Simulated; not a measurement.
How long does CCSD(T) take for LiBH4S?

LiBH4S has 7 atoms, and is taken here as neutral and with spin multiplicity 1. A run at the CCSD(T)/def2-TZVPP level (148 basis functions) needed 19 s, on 1 thread of an Arm Neoverse V1.

Neighbour distances include: B–S 1.76 Å, Li–S 2.18 Å, Li–B 2.18 Å, B–H 1.21 to 1.27 Å. Single points, run with an electronic-structure code. Hardware for each run: 1 thread of an Arm Neoverse V1.

Method   Basis                       Energy (hartree)  Correlation energy (hartree)  HOMO–LUMO gap (eV)  Dipole (D)  Wall time  Notes
PBE0     def2-TZVPD (136 functions)  −432.82025        –                             5.59                5.92        3.9 s      also forces
CCSD(T)  def2-TZVPP (148 functions)  −432.46064        −0.41655                      –                   –           19 s       6 frozen orbitals

No cost ratio is given, since the runs differ in settings.

The CCSD(T)/def2-TZVPP run was launched with:
    dft run input.yaml --threads 1 --pin off --max-ram 2610MiB --events-out events.jsonl --progress --plain --runs-dir runs

Each time is the wall time of a single run on a host shared with other jobs, which makes it rough. The times of the program are those of a development build of December 2026. Unless noted, its times include a search for a lower state from other starts. Results belong to these settings; their convergence is not shown here.
